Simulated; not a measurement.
# Cs2KTiF6 at 2 levels of theory: results, times and hardware

The system is a crystal of composition Cs2KTiF6. A relaxation of cell and atoms at the r²SCAN level (10 atoms, 6×6×6 k mesh) finished in 9.1 s, on 4 threads of an AMD EPYC 9R45 (Zen 5). Every run below took under ten minutes.

Starting cell: 10 atoms, space group Fm-3m, edges of 6.445 Å, angles of 60°, 18.93 Å³ per atom. Relaxations of cell and atoms, computed with an electronic-structure code.

| Method | Basis | k mesh | Relaxed volume (Å³/atom) | Gap (eV) | Net moment (μB) | Wall time | Hardware | Notes |
| --- | --- | --- | --- | --- | --- | --- | --- | --- |
| PBE | PAW, 420 eV | 8×8×8 | 19.82 | none | 1.00 | 6.7 min | 1 thread, Arm Neoverse V2 | spin-polarised; also populations and fields on a grid |
| r²SCAN | PAW (an earlier set), 500 eV | 6×6×6 | 18.78 | none | – | 9.1 s | 4 threads, AMD EPYC 9R45 (Zen 5) | no spin polarisation |

No cost ratio is given, since the runs differ in hardware and settings.

The r²SCAN run was launched with `dft run input.yaml --threads 4 --pin off --max-ram 10240MiB --backend cpu --events-out ev --progress --plain --runs-dir out`.

Times are wall-clock times, each measured once on a shared host, where other jobs can slow it. The program was a development build of December 2026, and later builds may differ in speed. With spin, its times can include a search for a lower state. The results hold for the settings shown, and need not be converged.
